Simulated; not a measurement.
# What r²SCAN and CCSD(T) cost for C3H7NSeSi

C3H7NSeSi (SMILES CC#C[SiH](N)[SeH]) has 13 atoms, and is taken here as neutral and with spin multiplicity 1. A run at the CCSD(T)/def2-SVP level (141 basis functions) needed 27 s, on 4 threads of an Arm Neoverse V1. Every run below took under a minute.

Neighbour distances include: Si–Se 2.30 Å, Si–N 1.72 Å, Si–C 1.83 Å, C–C 1.22 to 1.46 Å. Single points, run with an electronic-structure code. Each one ran with 4 threads of an Arm Neoverse V1.
- MP2 (def2-TZVPP, 312 functions; 18 frozen orbitals): 7.8 s; energy −2862.09121 hartree, correlation energy −1.08081 hartree
- CCSD(T) (def2-SVP, 141 functions; 18 frozen orbitals): 27 s; energy −2861.37996 hartree, correlation energy −0.97168 hartree

No cost ratio is given, since the runs differ in settings.

Another geometry was used too. Neighbour distances include: Si–Se 2.32 Å, Si–N 1.71 Å, Si–C 1.85 Å, C–C 1.21 to 1.44 Å. Single point, computed with an electronic-structure code. Settings: def2-SVP (141 functions); no search from other starts. r²SCAN-D4 took 2.0 s on 4 threads of an Arm Neoverse V1. Result: energy −2863.68797 hartree.

The CCSD(T)/def2-SVP run was launched with `dft run input.yaml --threads 4 --pin off --max-ram 7830MiB --events-out events.jsonl --progress --plain --runs-dir runs`.

Times are wall-clock times, each measured once on a host shared with other jobs, which makes it rough. The program was a development build of December 2026, and later builds may differ in speed. Unless noted, its times include a search for a lower state from other starts. Results belong to these settings; their convergence is not shown here.
